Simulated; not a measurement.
# The cost of calculations on GeNH2O

GeNH2O (SMILES O[NH+]=[Ge]) has 5 atoms, and is taken here with a charge of +1 and with spin multiplicity 1. A run at the CCSD(T)/def2-TZVPP level (138 basis functions) needed 16 s, on 1 thread of an Intel Xeon 6975P-C (Granite Rapids). Every run below took under a minute.

Neighbour distances: Ge–N 1.77 Å, N–O 1.39 Å, O–H 0.97 Å, N–H 1.04 Å. Single points, run with an electronic-structure code. Each one ran with 1 thread of an Intel Xeon 6975P-C (Granite Rapids).

| Method | Basis | Energy (hartree) | HOMO–LUMO gap (eV) | Wall time | Notes |
| --- | --- | --- | --- | --- | --- |
| r²SCAN-D4 | def2-SVP (70 functions) | −2207.38436 | 1.93 | 1.0 s | no search from other starts |
| HF | STO-3G (30 functions) | −2180.24994 | – | 0.12 s |  |

No cost ratio is given, since the runs differ in settings.

Another geometry was used too. Neighbour distances: Ge–N 1.82 Å, N–O 1.46 Å, O–H 0.99 Å, N–H 1.03 Å. Single point, run with an electronic-structure code. Settings: def2-TZVPP (138 functions). CCSD(T) (11 frozen orbitals) took 16 s on 1 thread of an Intel Xeon 6975P-C (Granite Rapids). Result: energy −2206.25944 hartree, correlation energy −0.69464 hartree.

The CCSD(T)/def2-TZVPP run was launched with `dft run input.yaml --threads 1 --pin off --max-ram 2610MiB --events-out events.jsonl --progress --plain --runs-dir runs`.

Times are wall-clock times, each measured once on a shared host, where other jobs can slow it. The times of the program are those of a development build of December 2026. Unless noted, its times include a search for a lower state from other starts. The results hold for the settings shown, and need not be converged.
